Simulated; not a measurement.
# The cost of calculations on Sn36HSe36

The system is a supercell of composition Sn36HSe36 with a charge of −1 per cell. A run at the HSE06 level (73 atoms, 1×1×1 shifted k mesh) finished in 49 s, on one NVIDIA H100 GPU and 4 threads of an AMD EPYC 7R13 (Zen 3), building on an earlier run. Every run below took under a minute.

Cell: 73 atoms, edges of 11.812, 12.624 and 13.676 Å, angles of 90°, 27.94 Å³ per atom. Single points with forces, run with an electronic-structure code. Settings: no spin polarisation. Each run used one NVIDIA H100 GPU and 4 threads of an AMD EPYC 7R13 (Zen 3).

| Method | Basis | k mesh | Gap (eV) | Largest force (eV/Å) | Wall time | Notes |
| --- | --- | --- | --- | --- | --- | --- |
| PBE | PAW (an earlier set), 420 eV | 2×2×2 shifted | 1.21 | 0.055 | 28 s | started from an earlier run; also populations and analysis of states |
| r²SCAN | PAW (an earlier set), 500 eV | 1×1×1 shifted | 1.53 | 0.280 | 12 s |  |
| HSE06 | PAW (an earlier set), 420 eV | 1×1×1 shifted | 1.77 | 0.262 | 49 s | started from an earlier run; also populations and analysis of states |

No ratio to PBE is drawn for r²SCAN or HSE06, since the runs differ in settings.

Each time is the wall time of a single run on a shared host, where other jobs can slow it. Other jobs may have used the GPU too. The program was a development build of December 2026, and later builds may differ in speed. Gaps lie between the cell's highest filled and lowest empty level on the k mesh. Results belong to these settings; their convergence is not shown here.
